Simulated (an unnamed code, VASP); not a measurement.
PbGeSb2: results and run times by method

The system is a crystal of composition PbGeSb2. A relaxation of cell and atoms at the r²SCAN+rVV10 level (8 atoms, 6×6×4 k mesh) took 3.6 min in the unnamed code, on 2 threads of an AMD EPYC 7R13 (Zen 3).

Starting cell: 8 atoms, space group Cmcm, edges of 6.715, 6.715 and 8.473 Å, angles of 90°, 90° and 144.8°, 27.54 Å³ per atom. Relaxation of cell and atoms, run with the unnamed code. Settings: plane waves to 500 eV with PAW; a 6×6×4 k mesh; no spin polarisation. r²SCAN+rVV10 took 3.6 min on 2 threads of an AMD EPYC 7R13 (Zen 3). Result: relaxed volume 28.08 Å³/atom, no gap.

The cell is the same as at the start above. Single point with forces and stress, computed with VASP 6.6.1. Settings: plane waves to 500 eV with PAW (Ge_d, Pb_d, Sb); a 6×6×4 k mesh; no spin polarisation. PBEsol result: no gap, pressure 0.0 GPa, largest force 0.023 eV/Å.

The r²SCAN+rVV10 run was launched with:
    dft run input.yaml --threads 2 --pin off --max-ram 20275MiB --backend cpu --events-out ev --progress --plain --runs-dir out

Each time is the wall time of a single run on a host shared with other jobs, which makes it rough. The unnamed code was a development build of December 2026, and later builds may differ in speed. Results belong to these settings; their convergence is not shown here.
